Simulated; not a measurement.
# Timings for C3H6O2Si: r²SCAN, CCSD(T) and more

C3H6O2Si (SMILES O=CC1([SiH3])CO1) has 12 atoms, and is taken here as neutral and with spin multiplicity 1. A run at the CCSD(T)/def2-SVP level (118 basis functions) finished in 19 s, on 2 threads of an Arm Neoverse V2.

Neighbour distances include: Si–C 1.90 Å, C–O 1.21 to 1.45 Å, C–C 1.49 to 1.50 Å, Si–H 1.49 Å. Single points, run with an electronic-structure code. Hardware for each run: 2 threads of an Arm Neoverse V2.
- MP2 (def2-TZVPP, 281 functions; 10 frozen orbitals): 9.3 s; energy −556.87662 hartree, correlation energy −1.07082 hartree
- CCSD(T) (def2-SVP, 118 functions; 10 frozen orbitals): 19 s; energy −556.32860 hartree, correlation energy −0.93957 hartree

No cost ratio is given, since the runs differ in settings.

Another geometry was used too. Neighbour distances include: Si–C 1.91 Å, C–O 1.20 to 1.41 Å, C–C 1.47 to 1.48 Å, Si–H 1.46 Å. Single point, run with an electronic-structure code. Settings: def2-SVP (118 functions); no search from other starts. r²SCAN-D4 took 2.5 s on 2 threads of an Arm Neoverse V2. Result: energy −557.33527 hartree, HOMO–LUMO gap 4.23 eV.

The CCSD(T)/def2-SVP run was launched with `dft run input.yaml --threads 2 --pin off --max-ram 5220MiB --events-out events.jsonl --progress --plain --runs-dir runs`.

Each time is the wall time of a single run on a host shared with other jobs, which makes it rough. The times of the program are those of a development build of December 2026. Unless noted, its times include a search for a lower state from other starts. Results belong to these settings; their convergence is not shown here.
